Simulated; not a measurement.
# CHGe2: results and run times by method

CHGe2 has 4 atoms, and is taken here with a charge of +1 and with spin multiplicity 1. A run at the CCSDT(Q)/cc-pVDZ level (73 basis functions) finished in 27 s, on 1 thread of an Intel Xeon Platinum 8488C (Sapphire Rapids). Every run below took under five minutes.

Neighbour distances: Ge–Ge 2.79 Å, Ge–C 1.86 Å, Ge–H 1.81 Å. Single points, run with an electronic-structure code. Settings: cc-pVDZ (73 functions). Each run used 1 thread of an Intel Xeon Platinum 8488C (Sapphire Rapids).

| Method | Energy (hartree) | Correlation energy (hartree) | Wall time | Notes |
| --- | --- | --- | --- | --- |
| PBE | −4191.52494 | – | 30 s | unrestricted |
| B97M-V | −4191.40815 | – | 2.1 min | unrestricted |
| r²SCAN | −4192.14694 | – | 79 s | unrestricted; also forces |
| HF | −4188.69534 | – | 35 s | unrestricted |
| B3LYP | −4192.28574 | – | 22 s | unrestricted |
| CAM-B3LYP | −4192.39739 | – | 28 s | unrestricted |
| ωB97M-V | −4191.94620 | – | 67 s | unrestricted; also forces |
| B2PLYP | −4191.31118 | – | 35 s | 29 frozen orbitals; unrestricted |
| RPA@PBE | −4189.09339 | −0.46746 | 48 s | 29 frozen orbitals; unrestricted |
| MRCISD+Q(8,8) | −4188.97402 | – | 28 s | frozen core |
| CCSD(T) | −4188.97426 | −0.30848 | 12 s | 29 frozen orbitals; also forces |
| CCSDT(Q) | −4188.97838 | −0.31258 | 27 s | 29 frozen orbitals |

At the same numerical settings on the same kind of machine, CCSDT(Q) took about as long as MRCISD+Q(8,8). No ratio to MRCISD+Q(8,8) is drawn for CCSD(T), since the runs differ in settings. ⟨S²⟩ of the unrestricted determinant reaches 1.12, against 0.00 for a pure spin state. CCSDT(Q) lies 4.12 millihartree below CCSD(T). The T1 diagnostic reaches 0.048, so coupled cluster is less dependable here than usual.

The CCSDT(Q) run was launched with `dft run in.yaml --threads 1 --pin off --events-out ev --progress --plain --max-ram 2393MiB`.

Each time is the wall time of a single run on a host shared with other jobs, which makes it rough. The program was a development build of December 2026, and later builds may differ in speed. Unless noted, its times include a search for a lower state from other starts. Results belong to these settings; their convergence is not shown here.
